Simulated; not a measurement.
# What r²SCAN and HSE06 cost for MgMo23S47

The system is a supercell of composition MgMo23S47. A run at the HSE06 level (71 atoms, 1×1×1 shifted k mesh) needed 20 s, on one NVIDIA H100 GPU and 4 threads of an AMD EPYC 7R13 (Zen 3).

Cell: 71 atoms, edges of 10.816, 10.816 and 12.083 Å, angles of 90°, 90° and 120°, 17.24 Å³ per atom. Single points with forces, run with an electronic-structure code. Settings: a 1×1×1 shifted k mesh; no spin polarisation. Hardware for each run: one NVIDIA H100 GPU and 4 threads of an AMD EPYC 7R13 (Zen 3).

| Method | Basis | Gap (eV) | Largest force (eV/Å) | Wall time |
| --- | --- | --- | --- | --- |
| r²SCAN | PAW (an earlier set), 500 eV | 0.57 | 0.227 | 3.3 s |
| HSE06 | PAW (an earlier set), 420 eV | – | 0.592 | 20 s |

No ratio is drawn from the two times, since the runs differ in settings. At one k point in this cell, the results of HSE06 may be off.

Times are wall-clock times, each measured once on a shared host, where other jobs can slow it. Other jobs may have used the GPU too. The times of the program are those of a development build of December 2026. Gaps lie between the cell's highest filled and lowest empty level on the k mesh. The results hold for the settings shown, and need not be converged.
